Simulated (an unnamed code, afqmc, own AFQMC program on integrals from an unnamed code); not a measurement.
PdH2O: results and run times by method

PdH2O has 4 atoms, and is taken here as neutral and with spin multiplicity 3, which need not be its ground state. A run at the CCSD(T)/def2-QZVPP level (205 basis functions) finished in 38 s in the unnamed code, on one NVIDIA H100 GPU and 1 thread of an AMD EPYC 7R13 (Zen 3).

Neighbour distances: Pd–O 2.36 Å, O–H 0.96 Å. Single points, run with the unnamed code. Settings: unrestricted; core potential.

Method    Basis                       Energy (hartree)  Correlation energy (hartree)  Wall time  Hardware                                           Notes
PBE       def2-TZVP (83 functions)    −204.24435        –                             15 s       1 thread, AMD EPYC 7R13 (Zen 3)
r²SCAN    def2-TZVP (83 functions)    −204.31130        –                             28 s       1 thread, AMD EPYC 7R13 (Zen 3)
B3LYP     def2-TZVP (83 functions)    −204.36310        –                             6.0 s      1 thread, AMD EPYC 7R13 (Zen 3)
PBE0      def2-TZVP (83 functions)    −204.22008        –                             5.5 s      1 thread, AMD EPYC 7R13 (Zen 3)
ωB97M-V   def2-TZVP (83 functions)    −204.20195        –                             27 s       1 thread, AMD EPYC 7R13 (Zen 3)
B2PLYP    def2-TZVP (83 functions)    −204.05451        –                             8.5 s      1 thread, AMD EPYC 7R13 (Zen 3)                    5 frozen orbitals
CCSD(T)   def2-TZVPP (115 functions)  −203.68867        −0.58974                      16 s       1 × NVIDIA H100 + 1 thread, AMD EPYC 7R13 (Zen 3)  5 frozen orbitals
CCSD(T)   def2-QZVPP (205 functions)  −203.74352        −0.63922                      38 s       1 × NVIDIA H100 + 1 thread, AMD EPYC 7R13 (Zen 3)  5 frozen orbitals
CCSDT(Q)  def2-SVP (55 functions)     −203.38467        −0.41407                      25 s       1 × NVIDIA H100 + 1 thread, AMD EPYC 7R13 (Zen 3)  5 frozen orbitals

No ratio to PBE/def2-TZVP is drawn for the higher levels, because of different hardware or settings or searches for a lower state.

The geometry is the same as above. Single point, computed with afqmc (an in-house AFQMC program). Settings: def2-SVP (55 functions); unrestricted; 18 correlated electrons; integrals made beforehand. AFQMC/HF (phaseless, with the HF trial state; statistical error 1.55 millihartree) result: energy −203.38622 hartree.

The CCSD(T)/def2-QZVPP run was launched with:
    dft run in.yaml --threads 1 --pin off --events-out ev --progress --plain --max-ram 16896MiB --backend cuda --devices 0, --max-vram 18GiB

Each time is the wall time of a single run on a host shared with other jobs, which makes it rough. Other jobs may have used the GPU too. The times of the unnamed code are those of a development build of December 2026. Unless noted, its times include a search for a lower state from other starts. The results hold for the settings shown, and need not be converged.
